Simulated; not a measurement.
C5H9BO: results and run times by method

C5H9BO (SMILES BC1CC(C=O)C1) has 16 atoms, and is taken here as neutral and with spin multiplicity 1. A run at the CCSD(T)/def2-SVP level (143 basis functions) needed 60 s, on 2 threads of an Arm Neoverse V2. Every run below took under five minutes.

Neighbour distances include: C–O 1.21 Å, C–C 1.50 to 1.56 Å, B–C 1.55 Å, C–H 1.10 to 1.13 Å. Single points, computed with an electronic-structure code. Hardware for each run: 2 threads of an Arm Neoverse V2.

Method   Basis                       Energy (hartree)  Correlation energy (hartree)  Wall time  Notes
MP2      def2-TZVPP (343 functions)  −295.32925        −1.15509                      19 s       7 frozen orbitals
CCSD(T)  def2-SVP (143 functions)    −294.88907        −1.04424                      60 s       7 frozen orbitals

No ratio is drawn from the two times, since the runs differ in settings.

Another geometry was used too. Neighbour distances include: C–O 1.20 Å, C–C 1.49 to 1.55 Å, B–C 1.56 Å, C–H 1.09 to 1.11 Å. Single point, computed with an electronic-structure code. Settings: def2-SVP (143 functions); no search from other starts. r²SCAN-D4 took 3.9 s on 2 threads of an Arm Neoverse V2. Result: energy −295.55155 hartree, HOMO–LUMO gap 3.71 eV.

The CCSD(T)/def2-SVP run was launched with:
    dft run input.yaml --threads 2 --pin off --max-ram 5220MiB --events-out events.jsonl --progress --plain --runs-dir runs

Each time is the wall time of a single run on a shared host, where other jobs can slow it. The times of the program are those of a development build of December 2026. Unless noted, its times include a search for a lower state from other starts. Results belong to these settings; their convergence is not shown here.
